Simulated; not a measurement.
# Y5Tl3 at 2 levels of theory: results, times and hardware

The system is a crystal of composition Y5Tl3. A run at the r²SCAN level (16 atoms, 5×5×5 k mesh) needed 2.1 min, on 1 thread of an Arm Neoverse V2.

Cell: 16 atoms, space group P6_3/mcm, edges of 9.000, 9.000 and 6.696 Å, angles of 90°, 90° and 120°, 29.36 Å³ per atom. Single points with forces and stress, run with an electronic-structure code. Settings: no spin polarisation. Hardware for each run: 1 thread of an Arm Neoverse V2.

| Method | Basis | k mesh | Gap (eV) | Pressure (GPa) | Largest force (eV/Å) | Wall time | Notes |
| --- | --- | --- | --- | --- | --- | --- | --- |
| PBE | PAW, 420 eV | 3×3×4 | none | 0.5 | 0.095 | 22 s |  |
| r²SCAN | PAW, 500 eV | 5×5×5 | none | −0.1 | 0.019 | 2.1 min | also populations and field gradients |

No cost ratio is given, since the runs differ in settings.

The r²SCAN run was launched with `dft run input.yaml --threads 1 --pin off --max-ram 3072MiB --backend cpu --events-out ev --progress --plain --runs-dir out`.

Each time is the wall time of a single run on a host shared with other jobs, which makes it rough. The program was a development build of December 2026, and later builds may differ in speed. The results hold for the settings shown, and need not be converged.
